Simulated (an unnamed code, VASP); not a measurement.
# The cost of calculations on In15P15Te

The system is a supercell of composition In15P15Te with a charge of −2 per cell. A run at the HSE06 level (31 atoms, 1×1×1 shifted k mesh) finished in 15 min in VASP, with 1 MPI rank on an AMD EPYC (Zen 5).

Cell: 31 atoms, edges of 10.233 Å, angles of 109.5°, 26.61 Å³ per atom. Single points with forces and stress, computed with VASP 6.6.1. Settings: a 1×1×1 shifted k mesh; no spin polarisation; symmetry off. Hardware for each run: 1 MPI rank on an AMD EPYC (Zen 5).

| Method | Basis | Largest force (eV/Å) | Wall time | Notes |
| --- | --- | --- | --- | --- |
| PBE | PAW (In_d, P, Te), 400 eV | 0.018 | 4.1 min |  |
| r²SCAN | PAW (In_d, P, Te), 440 eV | 0.279 | 21 min |  |
| HSE06 | PAW (In_d, P, Te), 400 eV | 0.303 | 15 min | PRECFOCK = Fast |

On like hardware and at like settings, HSE06 took about 3.7 times as long as PBE. No ratio to PBE is drawn for r²SCAN, since the runs differ in settings. The times of r²SCAN and HSE06 include a first step with PBE, which took 3.7 min and 3.2 min.

The cell is the same as above. Single points with forces, run with the unnamed code. Settings: a 1×1×1 shifted k mesh; no spin polarisation.

| Method | Basis | Gap (eV) | Largest force (eV/Å) | Hardware |
| --- | --- | --- | --- | --- |
| PBE | PAW (an earlier set), 550 eV | 1.70 | 0.021 | 1 × NVIDIA H100 + 2 threads, AMD EPYC 7R13 (Zen 3) |
| r²SCAN | PAW (an earlier set), 500 eV | 2.02 | 0.290 | 8 threads, AMD EPYC 9R45 (Zen 5) |
| r²SCAN | PAW (an earlier set), 500 eV | 2.02 | 0.290 | 1 × NVIDIA H100 + 2 threads, AMD EPYC 7R13 (Zen 3) |

No ratio to PBE is drawn for r²SCAN (CPU) or r²SCAN (GPU), since the runs differ in hardware or settings.

Each step of the HSE06 run was launched with `mpirun -np 1 vasp_std > vasp.out`.

Each time is the wall time of a single run on a host shared with other jobs, which makes it rough. The unnamed code was a development build of December 2026. Gaps lie between the cell's highest filled and lowest empty level on the k mesh. The 1×1×1 mesh is coarse, and a denser one would cost more. The results hold for the settings shown, and need not be converged.
